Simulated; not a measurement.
How long does HSE06 take for MgSi17N24?

The system is a supercell of composition MgSi17N24 with a charge of +1 per cell. A run at the HSE06 level (42 atoms, 1×1×1 shifted k mesh) needed 12 s, on one NVIDIA GB200 GPU and 8 threads of an Arm Neoverse V2. Every run below took under a minute.

Cell: 42 atoms, edges of 7.625, 7.625 and 8.731 Å, angles of 90°, 90° and 120°, 10.47 Å³ per atom. Single point with forces, populations and analysis of states, run with an electronic-structure code. Settings: plane waves to 420 eV with PAW; a 1×1×1 shifted k mesh; spin-polarised; symmetry off. HSE06 took 12 s on one NVIDIA GB200 GPU and 8 threads of an Arm Neoverse V2. Result: gap 0.77 eV, largest force 1.858 eV/Å, net moment 1.00 μB.

At one k point in this cell, the results of HSE06 may be off. The forces show that the atoms are well away from equilibrium.

Starting cell: 42 atoms, edges of 7.625, 7.625 and 8.731 Å, angles of 90°, 90° and 120°, 10.47 Å³ per atom. Its atoms' positions may differ from those above. Relaxation of the atoms, run with an electronic-structure code. Further output: populations. Settings: plane waves to 420 eV with PAW; a 1×1×1 shifted k mesh; spin-polarised; symmetry off. PBEsol took 5.2 s on one NVIDIA GB200 GPU and 8 threads of an Arm Neoverse V2. Result: gap 0.22 eV, net moment 1.00 μB.

The HSE06 run was launched with:
    dft run in.yaml --threads 8 --pin off --max-ram 118750MiB --runs-dir r --events-out ev --progress --plain --backend cuda --devices 0, --max-vram 170GiB

Each time is the wall time of a single run on a host shared with other jobs, which makes it rough. Other jobs may have used the GPU too. The program was a development build of December 2026, and later builds may differ in speed. With spin, its times can include a search for a lower state. Gaps lie between the cell's highest filled and lowest empty level on the k mesh. The 1×1×1 mesh is coarse, and a denser one would cost more. Some runs may not have reached the lowest state. Results belong to these settings; their convergence is not shown here.
